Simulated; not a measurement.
# What r²SCAN and PBE0 cost for CClFGe

CClFGe (SMILES [F][Ge]#[C]Cl) has 4 atoms, and is taken here as neutral and with spin multiplicity 3, which need not be its ground state. A run at the PBE0/def2-TZVPD level (177 basis functions) finished in 33 s, on 1 thread of an Intel Xeon at 2.5 GHz (Skylake/Cascade Lake).

Neighbour distances: Ge–F 1.76 Å, Ge–C 1.96 Å, C–Cl 1.67 Å. Single point with forces, run with an electronic-structure code. Settings: def2-TZVPD (177 functions); unrestricted. PBE0 took 33 s on 1 thread of an Intel Xeon at 2.5 GHz (Skylake/Cascade Lake). Result: energy −2674.58988 hartree, dipole 2.23 D.

Another geometry was used too. Neighbour distances: Ge–F 1.80 Å, Ge–C 1.84 Å, C–Cl 1.62 Å. Single point, computed with an electronic-structure code. Settings: def2-SVP (78 functions); unrestricted; no search from other starts. r²SCAN-D4 took 7.8 s on 1 thread of an Intel Xeon at 2.5 GHz (Skylake/Cascade Lake). Result: energy −2674.44699 hartree.

The PBE0/def2-TZVPD run was launched with `dft run input.yaml --threads 1 --pin off --max-ram 2610MiB --events-out events.jsonl --progress --plain --runs-dir runs`.

Each time is the wall time of a single run on a shared host, where other jobs can slow it. The program was a development build of December 2026, and later builds may differ in speed. Unless noted, its times include a search for a lower state from other starts. Results belong to these settings; their convergence is not shown here.
